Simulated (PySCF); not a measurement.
# What BP86 and PBE0 cost for C7H10

C7H10 (SMILES C#CCC(C)C=C) has 17 atoms, and is taken here as neutral and with spin multiplicity 1. An NMR calculation at the PBE0/pcSseg-1 level (169 basis functions) took 19 s in PySCF, on 1 thread of an Arm Neoverse V1.

Neighbour distances: C–C 1.20 to 1.54 Å, C–H 1.05 to 1.10 Å. NMR calculations, run with PySCF 2.14.0 (with in-house routines). Settings: pcSseg-1 (169 functions); density fitting. Hardware for each run: 1 thread of an Arm Neoverse V1.
- BP86 (continuum solvent, methanol): 17 s; mean C shielding 106.9 ppm, mean H shielding 28.61 ppm, HOMO–LUMO gap 5.67 eV
- PBE0: 19 s; mean C shielding 111.2 ppm, mean H shielding 28.76 ppm, HOMO–LUMO gap 7.85 eV

No ratio is drawn from the two times, since the runs differ in settings.

Times are wall-clock times, each measured once on a host shared with other jobs, which makes it rough. Results belong to these settings; their convergence is not shown here.
